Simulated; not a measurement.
# How long does HSE06 take for C2H8Cl2Ga2?

C2H8Cl2Ga2 (SMILES [CH3][GaH-]1[Cl+][GaH-]([CH3])[Cl+]1) has 14 atoms, and is taken here as neutral and with spin multiplicity 3, which need not be its ground state. A run at the HSE06-D3(BJ)/def2-mTZVP level (178 basis functions) took 38 s, on 4 threads of an Intel Xeon Platinum 8259CL (Cascade Lake). Every run below took under ten minutes.

Neighbour distances: Ga–Cl 2.37 Å, Ga–C 1.95 Å, Ga–H 1.56 Å, C–H 1.09 Å. Single points, computed with an electronic-structure code. Settings: unrestricted. Each run used 4 threads of an Intel Xeon Platinum 8259CL (Cascade Lake).

| Method | Basis | Energy (hartree) | Wall time |
| --- | --- | --- | --- |
| B97 | cc-pVTZ-DK (326 functions) | −4891.68743 | 6.8 min |
| HSE06-D3(BJ) | def2-mTZVP (178 functions) | −4850.16212 | 38 s |

No cost ratio is given, since the runs differ in settings.

The HSE06-D3(BJ)/def2-mTZVP run was launched with `dft run in.yaml --threads 4 --pin off --events-out ev --progress --plain --max-ram 11315MiB`.

Each time is the wall time of a single run on a shared host, where other jobs can slow it. The times of the program are those of a development build of December 2026. Unless noted, its times include a search for a lower state from other starts. The results hold for the settings shown, and need not be converged.
